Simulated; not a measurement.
# GeF6 at 4 levels of theory: results, times and hardware

GeF6 has 7 atoms, and is taken here with a charge of −2 and with spin multiplicity 1. A geometry optimisation at the B3LYP/def2-TZVPD level (294 basis functions) needed 43 s, on 4 threads of an Arm Neoverse V2.

Neighbour distances at the start: Ge–F 1.82 Å. Geometry optimisations, run with an electronic-structure code.

| Method | Basis | Energy (hartree) | Wall time | Hardware |
| --- | --- | --- | --- | --- |
| PBE | def2-TZVP (234 functions) | −2675.67680 | 4.8 s | 4 threads, AMD EPYC 9R45 (Zen 5) |
| HF | def2-TZVP (234 functions) | −2672.45444 | 37 s | 4 threads, Arm Neoverse N1 |
| B3LYP | def2-TZVPD (294 functions) | −2676.62519 | 43 s | 4 threads, Arm Neoverse V2 |
| PBE0 | def2-TZVPD (294 functions) | −2675.74165 | 30 s | 4 threads, Arm Neoverse V2 |

No ratio to PBE/def2-TZVP is drawn for B3LYP/def2-TZVPD or PBE0/def2-TZVPD, since the runs differ in hardware and settings.

The B3LYP/def2-TZVPD run was launched with `dft run input.yaml --threads 4 --pin off --max-ram 8192MiB --backend cpu --events-out ev --progress --plain --runs-dir out`.

Each time is the wall time of a single run on a host shared with other jobs, which makes it rough. The times of the program are those of a development build of December 2026. Unless noted, its times include a search for a lower state from other starts. The results hold for the settings shown, and need not be converged.
